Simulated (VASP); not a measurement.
How long does r²SCAN take for ZrReF?

The system is a crystal of composition ZrReF. A run at the r²SCAN level (3 atoms, 6×6×5 k mesh) needed 2.8 min in VASP, with 1 MPI rank on an AMD EPYC (Zen 5). Every run below took under ten minutes.

Starting cell: 3 atoms, space group P-6m2, edges of 3.530, 3.530 and 3.877 Å, angles of 90°, 90° and 120°, 13.95 Å³ per atom. Relaxations of cell and atoms, computed with VASP 6.6.1. Settings: plane waves to 600 eV with PAW (F, Re, Zr_sv); a 9×9×7 k mesh; no spin polarisation. Each one ran with 1 MPI rank on an Intel Xeon 6975P-C (Granite Rapids).

Method  Relaxed volume (Å³/atom)  Gap (eV)  Wall time
PBE     15.50                     none      8.1 min
RPBE    15.82                     none      7.8 min

No cost ratio is given, since the runs differ in settings.

Another cell: 3 atoms, edges of 3.530, 3.530 and 3.877 Å, angles of 90°, 90° and 120°, 13.95 Å³ per atom. Single point with forces, stress and fields on a grid, run with VASP 6.6.1. Settings: plane waves to 660 eV with PAW (F, Re, Zr_sv); a 6×6×5 k mesh; no spin polarisation. r²SCAN took 2.8 min with 1 MPI rank on an AMD EPYC (Zen 5). Result: no gap, pressure 34.7 GPa, largest force 0.666 eV/Å.

The forces show that the atoms are well away from equilibrium. The time of r²SCAN includes a first step with PBE, which took 37 s.

Each step of the r²SCAN run was launched with:
    mpirun -np 1 vasp_std > vasp.out

Each time is the wall time of a single run on a shared host, where other jobs can slow it. Results belong to these settings; their convergence is not shown here.
